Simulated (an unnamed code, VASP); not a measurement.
# LiCl: results and run times by method

The system is a crystal of composition LiCl. A run at the G₀W₀@PBE level (2 atoms, 6×6×6 k mesh) finished in 74 s in the unnamed code, on one NVIDIA H100 GPU and 2 threads of an AMD EPYC 7R13 (Zen 3).

Cell: 2 atoms, space group F-43m, edges of 3.865 Å, angles of 60°, 20.41 Å³ per atom. Single points, run with the unnamed code. Settings: no spin polarisation.

| Method | Basis | k mesh | Gap (eV) | Pressure (GPa) | Correlation energy (eV/atom) | Wall time | Hardware | Notes |
| --- | --- | --- | --- | --- | --- | --- | --- | --- |
| PBE | PAW, 420 eV | 6×6×6 | 6.05 | 0.7 | – | 0.71 s | 4 threads, Arm Neoverse N1 | also forces, stress and fields on a grid |
| r²SCAN | PAW, 500 eV | 6×6×6 | 6.71 | 0.0 | – | 1.1 s | 4 threads, Arm Neoverse V1 | also forces and stress |
| HSE06 | PAW, 420 eV | 6×6×6 | 7.39 | 0.2 | – | 23 s | 4 threads, Arm Neoverse V1 | also forces, stress, bands on a path and fields on a grid |
| RPA@PBE | norm-conserving potentials, 1034 eV | 4×4×4 | – | – | −7.065 | 74 s | 1 × NVIDIA H100 + 2 threads, AMD EPYC 7R13 (Zen 3) | response to 355 eV, extrapolated |
| G₀W₀@HSE06 | PAW, 420 eV | 6×6×6 | 9.43 | – | – | 2.0 min | 1 × NVIDIA H100 + 2 threads, AMD EPYC 7R13 (Zen 3) | 223 empty bands; screening to 180 eV; contour deformation |
| G₀W₀@PBE | PAW, 420 eV | 6×6×6 | 8.90 | – | – | 74 s | 1 × NVIDIA H100 + 2 threads, AMD EPYC 7R13 (Zen 3) | 434 empty bands; screening to 260 eV; contour deformation |
| G₀W₀@PBE0 | PAW, 420 eV | 6×6×6 | 9.64 | – | – | 2.8 min | 1 × NVIDIA H100 + 2 threads, AMD EPYC 7R13 (Zen 3) | 223 empty bands; screening to 180 eV; contour deformation |

No ratio to PBE is drawn for the higher levels, since the runs differ in hardware and settings. The gap is 1.34 eV wider with HSE06 than with PBE. The 9.43 eV of G₀W₀@HSE06 is a quasiparticle gap; its starting point has 7.39 eV. A busy host probably lengthened the run of G₀W₀@HSE06.

The cell is the same as above. Single points, computed with VASP 6.6.1. Settings: a 6×6×6 k mesh; no spin polarisation.

| Method | Basis | Gap (eV) | Hardware | Notes |
| --- | --- | --- | --- | --- |
| PBE | PAW (Cl, Li_sv), 520 eV | 6.06 | 1 MPI rank, AMD EPYC 7R43 (Zen 3) |  |
| r²SCAN | PAW (Cl, Li_sv), 520 eV | 6.77 | 1 MPI rank, AMD EPYC 7R43 (Zen 3) |  |
| HF | PAW (Cl, Li_sv), 520 eV | 14.44 | 1 MPI rank, Intel Xeon 6975P-C (Granite Rapids) |  |
| HSE06 | PAW (Cl, Li_sv), 520 eV | 7.38 | 1 MPI rank, AMD EPYC 7R43 (Zen 3) |  |
| G₀W₀@PBE | PAW (Cl_GW, Li_GW), 500 eV | 8.69 | 1 MPI rank, Intel Xeon 6975P-C (Granite Rapids) | 96 bands; screening to 100 eV; PRECFOCK = Fast |

The gap is 1.32 eV wider with HSE06 than with PBE. The 8.69 eV of G₀W₀@PBE is a quasiparticle gap; its starting point has 6.05 eV.

Starting cell: 2 atoms, space group F-43m, edges of 3.900 Å, angles of 60°, 20.97 Å³ per atom. Relaxations of cell and atoms, run with VASP 6.6.1. Settings: plane waves to 600 eV with PAW (Cl, Li_sv); an 8×8×8 k mesh; no spin polarisation.

| Method | Relaxed volume (Å³/atom) | Gap (eV) | Hardware |
| --- | --- | --- | --- |
| PBEsol | 20.12 | 5.89 | 1 MPI rank, Intel Xeon Platinum 8259CL (Cascade Lake) |
| r²SCAN | 20.26 | 6.80 | 1 MPI rank, virtual AMD Turin |

The cell relaxes to 20.26 Å³ per atom with r²SCAN, against 20.12 with PBEsol.

Each step of the r²SCAN (VASP, relaxation) run was launched with `mpirun -np 1 vasp_std > vasp.out`.

Each time is the wall time of a single run on a shared host, where other jobs can slow it. Other jobs may have used the GPU too. The times of the unnamed code are those of a development build of December 2026. Gaps are read on the k mesh, which can miss the band edges. Results belong to these settings; their convergence is not shown here.
